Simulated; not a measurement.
# The cost of calculations on SnSi3H9F

SnSi3H9F (SMILES F[SiH2][SnH]([SiH3])[SiH3]) has 14 atoms, and is taken here as neutral and with spin multiplicity 1. A run at the CCSD(T)/def2-SVP level (139 basis functions) needed 37 s, on 2 threads of an Arm Neoverse V1. Every run below took under a minute.

Neighbour distances: Sn–Si 2.57 Å, Si–F 1.63 Å, Sn–H 1.72 Å, Si–H 1.49 to 1.50 Å. Single points, computed with an electronic-structure code. Settings: core potential. Hardware for each run: 2 threads of an Arm Neoverse V1.

| Method | Basis | Energy (hartree) | Correlation energy (hartree) | HOMO–LUMO gap (eV) | Dipole (D) | Wall time | Notes |
| --- | --- | --- | --- | --- | --- | --- | --- |
| PBE0 | def2-SVPD (199 functions) | −1187.27289 | – | 6.80 | 1.34 | 12 s | also forces |
| MP2 | def2-TZVPP (333 functions) | −1185.92960 | −0.96358 | – | – | 17 s | 20 frozen orbitals |
| CCSD(T) | def2-SVP (139 functions) | −1185.21473 | −0.69898 | – | – | 37 s | 20 frozen orbitals |

No ratio to PBE0/def2-SVPD is drawn for MP2/def2-TZVPP or CCSD(T)/def2-SVP, since the runs differ in settings.

Another geometry was used too. Neighbour distances: Sn–Si 2.54 to 2.55 Å, Si–F 1.61 Å, Sn–H 1.70 Å, Si–H 1.45 to 1.46 Å. Single point, computed with an electronic-structure code. Settings: def2-SVP (139 functions); no search from other starts; core potential. r²SCAN-D4 took 3.3 s on 2 threads of an Arm Neoverse V1. Result: energy −1187.66649 hartree, HOMO–LUMO gap 5.39 eV.

The CCSD(T)/def2-SVP run was launched with `dft run input.yaml --threads 2 --pin off --max-ram 6090MiB --events-out events.jsonl --progress --plain --runs-dir runs`.

Times are wall-clock times, each measured once on a shared host, where other jobs can slow it. The program was a development build of December 2026, and later builds may differ in speed. Unless noted, its times include a search for a lower state from other starts. The results hold for the settings shown, and need not be converged.
